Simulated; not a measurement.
# The cost of calculations on AlGeSiNH

AlGeSiNH (SMILES [N]1=[Ge]=[Si][AlH]1) has 5 atoms, and is taken here as neutral and with spin multiplicity 2. A run at the r²SCAN-D4/def2-SVP level (87 basis functions) finished in 8.4 s, on 1 thread of an AMD EPYC 7R43 (Zen 3). Every run below took under ten seconds.

Neighbour distances include: Ge–Si 2.72 Å, Ge–N 1.69 Å, Al–Si 2.38 Å, Al–N 1.79 Å. Single points, run with an electronic-structure code. Settings: unrestricted. Each run used 1 thread of an AMD EPYC 7R43 (Zen 3).

| Method | Basis | Energy (hartree) | Wall time | Notes |
| --- | --- | --- | --- | --- |
| r²SCAN-D4 | def2-SVP (87 functions) | −2663.66555 | 8.4 s | no search from other starts |
| HF | STO-3G (42 functions) | −2630.60224 | 8.1 s |  |

No ratio is drawn from the two times, since the runs differ in settings. ⟨S²⟩ of the unrestricted determinant reaches 1.42, against 0.75 for a pure spin state.

The r²SCAN-D4/def2-SVP run was launched with `dft run input.yaml --threads 1 --pin off --max-ram 2610MiB --events-out events.jsonl --progress --plain --runs-dir runs`.

Each time is the wall time of a single run on a host shared with other jobs, which makes it rough. The program was a development build of December 2026, and later builds may differ in speed. Unless noted, its times include a search for a lower state from other starts. The results hold for the settings shown, and need not be converged.
